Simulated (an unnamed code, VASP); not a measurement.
# Pb3Se3: PBE and HSE06

The system is a slab of composition Pb3Se3. A run at the HSE06 level (6 atoms, 4×4×1 k mesh) took 25 s in the unnamed code, on 8 threads of an Arm Neoverse V2.

Cell: 6 atoms, edges of 4.313, 4.313 and 21.989 Å, angles of 90°. Single point, run with the unnamed code. Settings: plane waves to 420 eV with PAW (an earlier set); a 4×4×1 k mesh; no spin polarisation. HSE06 took 25 s on 8 threads of an Arm Neoverse V2. Result: gap 1.20 eV.

Another structure of this composition: 6 atoms, edges of 4.328, 4.328 and 22.121 Å, angles of 90°. Single point with forces, stress and fields on a grid, run with VASP 6.6.1. Settings: plane waves to 520 eV with PAW (Pb_d, Se); a 3×3×1 k mesh; no spin polarisation; PBE. Result: gap 1.60 eV, largest force 0.199 eV/Å.

The HSE06 run was launched with `dft run input.yaml --threads 8 --pin off --max-ram 18432MiB --backend cpu --events-out ev --progress --plain --runs-dir out`.

Times are wall-clock times, each measured once on a shared host, where other jobs can slow it. The times of the unnamed code are those of a development build of December 2026. Gaps lie between the cell's highest filled and lowest empty level on the k mesh. The results hold for the settings shown, and need not be converged.
